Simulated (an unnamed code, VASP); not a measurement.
# Timings for TaW2Ge3: r²SCAN

The system is a crystal of composition TaW2Ge3. A run at the r²SCAN level (6 atoms, 10×10×4 k mesh) needed 19 s in the unnamed code, on 1 thread of an Intel Xeon 6975P-C (Granite Rapids).

Starting cell: 6 atoms, space group P4/mmm, edges of 3.804, 3.804 and 8.805 Å, angles of 90°, 21.23 Å³ per atom. Relaxation of cell and atoms, run with VASP 6.6.1. Settings: plane waves to 600 eV with PAW (Ge_d, Ta_pv, W_sv); a 4×4×2 k mesh; no spin polarisation; PBE. Result: relaxed volume 22.30 Å³/atom, no gap.

Another cell: 6 atoms, space group P4/mmm, edges of 3.436, 3.436 and 8.454 Å, angles of 90°, 16.63 Å³ per atom. Single point with forces and stress, computed with the unnamed code. Settings: plane waves to 500 eV with PAW; a 10×10×4 k mesh; no spin polarisation. r²SCAN took 19 s on 1 thread of an Intel Xeon 6975P-C (Granite Rapids). Result: no gap, pressure −3.6 GPa, largest force 0.268 eV/Å.

The r²SCAN run was launched with `dft run input.yaml --threads 1 --pin off --max-ram 2560MiB --backend cpu --events-out ev --progress --plain --runs-dir out`.

Times are wall-clock times, each measured once on a shared host, where other jobs can slow it. The unnamed code was a development build of December 2026, and later builds may differ in speed. The results hold for the settings shown, and need not be converged.
